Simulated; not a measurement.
# What r²SCAN and CCSD(T) cost for C5H5BF3N

C5H5BF3N (SMILES NC1=C(C(F)(F)F)BC=C1) has 15 atoms, and is taken here as neutral and with spin multiplicity 1. A run at the CCSD(T)/def2-SVP level (165 basis functions) needed 7.7 min, on 2 threads of an AMD EPYC (Zen 3). Every run below took under ten minutes.

Neighbour distances include: C–F 1.34 to 1.38 Å, C–N 1.34 Å, C–C 1.34 to 1.51 Å, B–C 1.52 to 1.61 Å. Single points, run with an electronic-structure code. Hardware for each run: 2 threads of an AMD EPYC (Zen 3).

| Method | Basis | Energy (hartree) | Correlation energy (hartree) | Wall time | Notes |
| --- | --- | --- | --- | --- | --- |
| MP2 | def2-TZVPP (380 functions) | −571.73511 | −1.81660 | 85 s | 10 frozen orbitals |
| CCSD(T) | def2-SVP (165 functions) | −570.77488 | −1.52969 | 7.7 min | 10 frozen orbitals |

No cost ratio is given, since the runs differ in settings.

Another geometry was used too. Neighbour distances include: C–F 1.34 to 1.37 Å, C–N 1.33 Å, C–C 1.33 to 1.49 Å, B–C 1.52 to 1.60 Å. Single point, run with an electronic-structure code. Settings: def2-SVP (165 functions); no search from other starts. r²SCAN-D4 took 11 s on 2 threads of an AMD EPYC (Zen 3). Result: energy −571.94121 hartree, HOMO–LUMO gap 2.08 eV.

The CCSD(T)/def2-SVP run was launched with `dft run input.yaml --threads 2 --pin off --max-ram 5220MiB --events-out events.jsonl --progress --plain --runs-dir runs`.

Each time is the wall time of a single run on a shared host, where other jobs can slow it. The program was a development build of December 2026, and later builds may differ in speed. Unless noted, its times include a search for a lower state from other starts. Results belong to these settings; their convergence is not shown here.
